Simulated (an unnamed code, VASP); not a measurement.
# The cost of calculations on MoPd3Sb4

The system is a crystal of composition MoPd3Sb4. A relaxation of cell and atoms at the r²SCAN+rVV10 level (8 atoms, 6×6×2 k mesh) took 5.3 min in the unnamed code, on 4 threads of an Arm Neoverse V1.

Starting cell: 8 atoms, space group Pmm2, edges of 3.533, 4.111 and 10.479 Å, angles of 90°, 19.02 Å³ per atom. Relaxation of cell and atoms, run with the unnamed code. Further output: fields on a grid. Settings: plane waves to 500 eV with PAW; a 6×6×2 k mesh; no spin polarisation. r²SCAN+rVV10 took 5.3 min on 4 threads of an Arm Neoverse V1. Result: relaxed volume 19.35 Å³/atom, no gap.

Starting cell: 8 atoms, space group P1, edges of 3.509, 4.128 and 10.467 Å, angles of 90.5°, 91.1° and 90°, 18.95 Å³ per atom. Relaxation of cell and atoms, run with VASP 6.6.1. Settings: plane waves to 500 eV with PAW (Mo_sv, Pd, Sb); a 6×4×2 k mesh; no spin polarisation; PBEsol. Result: relaxed volume 19.03 Å³/atom, no gap.

The r²SCAN+rVV10 run was launched with `dft run input.yaml --threads 4 --pin off --max-ram 4608MiB --backend cpu --events-out ev --progress --plain --runs-dir out`.

Times are wall-clock times, each measured once on a shared host, where other jobs can slow it. The times of the unnamed code are those of a development build of December 2026. Results belong to these settings; their convergence is not shown here.
